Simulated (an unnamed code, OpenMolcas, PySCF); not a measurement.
# Timings for HCl: PBE, CCSDT(Q) and more

HCl has 2 atoms, and is taken here as neutral and with spin multiplicity 3, which need not be its ground state. A run at the CCSDT(Q)/cc-pVTZ level (48 basis functions) needed 18 s in the unnamed code, on 1 thread of an AMD EPYC 7R13 (Zen 3).

Neighbour distances: Cl–H 1.28 Å. Single points, run with the unnamed code.

| Method | Basis | Energy (hartree) | Correlation energy (hartree) | Wall time | Hardware | Notes |
| --- | --- | --- | --- | --- | --- | --- |
| PBE | cc-pVTZ (48 functions) | −460.36546 | – | 0.49 s | 1 thread, AMD EPYC 7R13 (Zen 3) | unrestricted |
| B97M-V | cc-pVTZ (48 functions) | −460.42923 | – | 1.7 s | 1 thread, AMD EPYC 7R13 (Zen 3) | unrestricted |
| r²SCAN | cc-pVTZ (48 functions) | −460.52374 | – | 1.0 s | 1 thread, AMD EPYC 7R13 (Zen 3) | unrestricted |
| HF | cc-pVTZ (48 functions) | −459.85529 | – | 0.15 s | 1 thread, AMD EPYC 7R13 (Zen 3) | unrestricted |
| B3LYP | cc-pVTZ (48 functions) | −460.57333 | – | 0.43 s | 1 thread, AMD EPYC 7R13 (Zen 3) | unrestricted |
| PBE0 | cc-pVTZ (48 functions) | −460.40335 | – | 0.40 s | 1 thread, AMD EPYC 7R13 (Zen 3) | unrestricted |
| ωB97M-V | cc-pVTZ (48 functions) | −460.51978 | – | 1.2 s | 1 thread, AMD EPYC 7R13 (Zen 3) | unrestricted |
| B2PLYP | cc-pVTZ (48 functions) | −460.42182 | – | 1.0 s | 1 thread, AMD EPYC 7R13 (Zen 3) | 5 frozen orbitals; unrestricted |
| RPA@PBE | cc-pVTZ (48 functions) | −460.17150 | −0.32596 | 1.2 s | 1 thread, AMD EPYC 7R13 (Zen 3) | 5 frozen orbitals; unrestricted |
| CCSD(T) | cc-pVTZ (48 functions) | −460.06221 | −0.20692 | 1.4 s | 1 thread, AMD EPYC 7R13 (Zen 3) | 5 frozen orbitals; unrestricted |
| CCSD(T) | def2-QZVPP (100 functions) | −460.09263 | −0.22672 | 3.4 s | 4 threads, Arm Neoverse V1 | 5 frozen orbitals; unrestricted |
| CCSDT(Q) | cc-pVTZ (48 functions) | −460.06313 | −0.20783 | 18 s | 1 thread, AMD EPYC 7R13 (Zen 3) | 5 frozen orbitals; unrestricted |
| CCSDTQ | cc-pVDZ (23 functions) | −459.97693 | −0.14732 | 17 s | 1 thread, Arm Neoverse V1 | 5 frozen orbitals; unrestricted |
| full CI | cc-pVDZ (23 functions) | −459.97692 | – | 11 s | 1 thread, Arm Neoverse V1 | 5 frozen orbitals; restricted open-shell |

No ratio to PBE/cc-pVTZ is drawn for the higher levels, because of different hardware or settings or searches for a lower state. CCSDT(Q)/cc-pVTZ lies 0.92 millihartree below CCSD(T)/cc-pVTZ.

Neighbour distances: Cl–H 1.28 Å. Single points, computed with PySCF 2.14.0. Settings: 6-31G (15 functions); unrestricted. Hardware for each run: 1 thread of an Arm Neoverse V1.

| Method | Energy (hartree) | Correlation energy (hartree) | Dipole (D) | Notes |
| --- | --- | --- | --- | --- |
| PBE | −460.27793 | – | 1.55 |  |
| r²SCAN | −460.43922 | – | 1.55 |  |
| B3LYP | −460.48761 | – | 1.55 |  |
| B2PLYP | −460.29016 | – | – | 5 frozen orbitals |
| MP2 | −459.80053 | −0.02937 | – | 5 frozen orbitals |
| CISD | −459.80726 | −0.03610 | – | 5 frozen orbitals |
| CCSD(T) | −459.80805 | −0.03689 | – | 5 frozen orbitals |
| CCSDT | −459.80813 | −0.03697 | – | 5 frozen orbitals |

No ratio to PBE is drawn for the higher levels, because of a very short run.

The geometry is the same as just above. Single points, computed with OpenMolcas 26.06. Settings: 3-21G (15 functions). Each run used 1 thread of an Arm Neoverse V1.

| Method | Energy (hartree) | Dipole (D) | Notes |
| --- | --- | --- | --- |
| PBE | −458.08030 | 1.46 | unrestricted |
| r²SCAN | −458.22101 | 1.43 | unrestricted |
| HF | −457.59861 | 1.35 | unrestricted |
| PBE0 | −458.12659 | 1.45 | unrestricted |
| CCSD(T) | −457.63928 | – | 5 frozen orbitals; restricted open-shell |

The CCSDT(Q)/cc-pVTZ run was launched with `dft run in.yaml --threads 1 --pin off --events-out ev --progress --plain --max-ram 2816MiB --backend cpu`.

Each time is the wall time of a single run on a host shared with other jobs, which makes it rough. The times of the unnamed code are those of a development build of December 2026. Unless noted, its times include a search for a lower state from other starts. The results hold for the settings shown, and need not be converged.
